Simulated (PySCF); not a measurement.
# Timings for C6H6OP2S: PBE0 and B3LYP

C6H6OP2S (SMILES CSc1pcc(C=O)cp1) has 16 atoms, and is taken here as neutral and with spin multiplicity 1. An NMR calculation at the B3LYP/pcSseg-1 level (221 basis functions) needed 38 s in PySCF, on 1 thread of an Arm Neoverse V2. Every run below took under a minute.

Neighbour distances include: C–S 1.75 to 1.80 Å, C–P 1.72 to 1.77 Å, C–O 1.20 Å, C–C 1.39 to 1.49 Å. NMR calculations, run with PySCF 2.14.0 (with in-house routines). Settings: pcSseg-1 (221 functions); density fitting. Each one ran with 1 thread of an Arm Neoverse V2.
- B3LYP: 38 s; mean C shielding 25.5 ppm, mean H shielding 25.35 ppm, HOMO–LUMO gap 3.69 eV
- PBE0 (continuum solvent, methanol): 43 s; mean C shielding 30.8 ppm, mean H shielding 24.94 ppm, HOMO–LUMO gap 3.98 eV

No cost ratio is given, since the runs differ in settings.

Times are wall-clock times, each measured once on a shared host, where other jobs can slow it. Results belong to these settings; their convergence is not shown here.
